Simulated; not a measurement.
# The cost of calculations on CrZn3

The system is a crystal of composition CrZn3. A run at the r²SCAN level (4 atoms, 12×12×12 k mesh) took 23 s, on 1 thread of an Arm Neoverse V1.

Cell: 4 atoms, space group Fm-3m, edges of 4.341 Å, angles of 60°, 14.46 Å³ per atom. Single points with forces and stress, run with an electronic-structure code. Settings: a 12×12×12 k mesh; no spin polarisation. Hardware for each run: 1 thread of an Arm Neoverse V1.
- PBE (plane waves to 420 eV with PAW): 5.8 s; no gap, pressure −5.6 GPa
- r²SCAN (plane waves to 500 eV with PAW): 23 s; no gap, pressure −9.7 GPa

No cost ratio is given, since the runs differ in settings.

The r²SCAN run was launched with `dft run input.yaml --threads 1 --pin off --max-ram 2560MiB --backend cpu --events-out ev --progress --plain --runs-dir out`.

Times are wall-clock times, each measured once on a host shared with other jobs, which makes it rough. The times of the program are those of a development build of December 2026. The results hold for the settings shown, and need not be converged.
